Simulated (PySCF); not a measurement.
# The cost of calculations on C3H12AsNSi2

C3H12AsNSi2 (SMILES CCC[As]1[SiH2]N[SiH2]1) has 19 atoms, and is taken here as neutral and with spin multiplicity 1. An NMR calculation at the PBE0/pcSseg-1 level (217 basis functions) needed 45 s in PySCF, on 1 thread of an Intel Xeon Platinum 8488C (Sapphire Rapids).

Neighbour distances include: Si–As 2.35 Å, C–As 2.00 Å, Si–N 1.74 Å, C–C 1.52 to 1.53 Å. NMR calculations, run with PySCF 2.14.0 (with in-house routines). Settings: pcSseg-1 (217 functions); density fitting. Each one ran with 1 thread of an Intel Xeon Platinum 8488C (Sapphire Rapids).

| Method | Mean C shielding (ppm) | Mean H shielding (ppm) | HOMO–LUMO gap (eV) | Wall time | Notes |
| --- | --- | --- | --- | --- | --- |
| B97-D | 152.6 | 28.96 | 4.40 | 37 s | continuum solvent, dichloromethane |
| PBE0 | 160.3 | 28.87 | 6.16 | 45 s | continuum solvent, water |

No ratio is drawn from the two times, since the runs differ in settings.

Times are wall-clock times, each measured once on a host shared with other jobs, which makes it rough. Results belong to these settings; their convergence is not shown here.
